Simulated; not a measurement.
# C3H4B: results and run times by method

C3H4B (SMILES [BH]C1=CC1) has 8 atoms, and is taken here as neutral and with spin multiplicity 2. A run at the r²SCAN-D4/def2-SVP level (76 basis functions) finished in 3.9 s, on 1 thread of an Intel Xeon Platinum 8175M (Skylake). Every run below took under ten seconds.

Neighbour distances: C–C 1.39 to 1.55 Å, B–C 1.39 Å, C–H 1.06 to 1.09 Å, B–H 1.14 Å. Single points, computed with an electronic-structure code. Settings: unrestricted. Each run used 1 thread of an Intel Xeon Platinum 8175M (Skylake).

| Method | Basis | Energy (hartree) | Wall time | Notes |
| --- | --- | --- | --- | --- |
| r²SCAN-D4 | def2-SVP (76 functions) | −141.21132 | 3.9 s | no search from other starts |
| HF | STO-3G (24 functions) | −138.71787 | 0.32 s |  |

No cost ratio is given, since the runs differ in settings. ⟨S²⟩ of the unrestricted determinant reaches 0.99, against 0.75 for a pure spin state.

The r²SCAN-D4/def2-SVP run was launched with `dft run input.yaml --threads 1 --pin off --max-ram 2610MiB --events-out events.jsonl --progress --plain --runs-dir runs`.

Times are wall-clock times, each measured once on a shared host, where other jobs can slow it. The times of the program are those of a development build of December 2026. Unless noted, its times include a search for a lower state from other starts. The results hold for the settings shown, and need not be converged.
